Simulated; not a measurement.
# C6H6N2 at 3 levels of theory: results, times and hardware

C6H6N2 (SMILES C#Cc1c[nH]nc1C) has 14 atoms, and is taken here as neutral and with spin multiplicity 1. A run at the CCSD(T)/def2-SVP level (142 basis functions) needed 92 s, on 2 threads of an Intel Xeon at 2.5 GHz (Skylake/Cascade Lake).

Neighbour distances include: N–N 1.33 Å, C–N 1.32 to 1.35 Å, C–C 1.21 to 1.49 Å, N–H 1.01 Å. Single points, run with an electronic-structure code. Hardware for each run: 2 threads of an Intel Xeon at 2.5 GHz (Skylake/Cascade Lake).

| Method | Basis | Energy (hartree) | Correlation energy (hartree) | Wall time | Notes |
| --- | --- | --- | --- | --- | --- |
| MP2 | def2-TZVPP (332 functions) | −340.98539 | −1.34703 | 55 s | 8 frozen orbitals |
| CCSD(T) | def2-SVP (142 functions) | −340.45527 | −1.19628 | 92 s | 8 frozen orbitals |

No ratio is drawn from the two times, since the runs differ in settings.

Another geometry was used too. Neighbour distances include: N–N 1.33 Å, C–N 1.32 to 1.35 Å, C–C 1.20 to 1.48 Å, N–H 1.01 Å. Single point, run with an electronic-structure code. Settings: def2-SVP (142 functions); no search from other starts. r²SCAN-D4 took 4.2 s on 2 threads of an Intel Xeon at 2.5 GHz (Skylake/Cascade Lake). Result: energy −341.22383 hartree, HOMO–LUMO gap 4.97 eV.

The CCSD(T)/def2-SVP run was launched with `dft run input.yaml --threads 2 --pin off --max-ram 5220MiB --events-out events.jsonl --progress --plain --runs-dir runs`.

Times are wall-clock times, each measured once on a host shared with other jobs, which makes it rough. The times of the program are those of a development build of December 2026. Unless noted, its times include a search for a lower state from other starts. The results hold for the settings shown, and need not be converged.
